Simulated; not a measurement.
# Timings for Si2PH3: HF and r²SCAN

Si2PH3 (SMILES [Si]=[SiH]P) has 6 atoms, and is taken here as neutral and with spin multiplicity 1. A run at the r²SCAN-D4/def2-SVP level (69 basis functions) needed 3.6 s, on 1 thread of an Intel Xeon at 2.5 GHz (Skylake/Cascade Lake). Every run below took under ten seconds.

Neighbour distances: Si–P 2.26 Å, Si–Si 2.18 Å, P–H 1.37 Å, Si–H 1.49 Å. Single points, computed with an electronic-structure code. Each one ran with 1 thread of an Intel Xeon at 2.5 GHz (Skylake/Cascade Lake).
- r²SCAN-D4 (def2-SVP, 69 functions; no search from other starts): 3.6 s; energy −921.65605 hartree
- HF (STO-3G, 30 functions): 0.92 s; energy −909.68034 hartree

No ratio is drawn from the two times, since the runs differ in settings.

The r²SCAN-D4/def2-SVP run was launched with `dft run input.yaml --threads 1 --pin off --max-ram 2610MiB --events-out events.jsonl --progress --plain --runs-dir runs`.

Times are wall-clock times, each measured once on a shared host, where other jobs can slow it. The program was a development build of December 2026, and later builds may differ in speed. Unless noted, its times include a search for a lower state from other starts. Results belong to these settings; their convergence is not shown here.
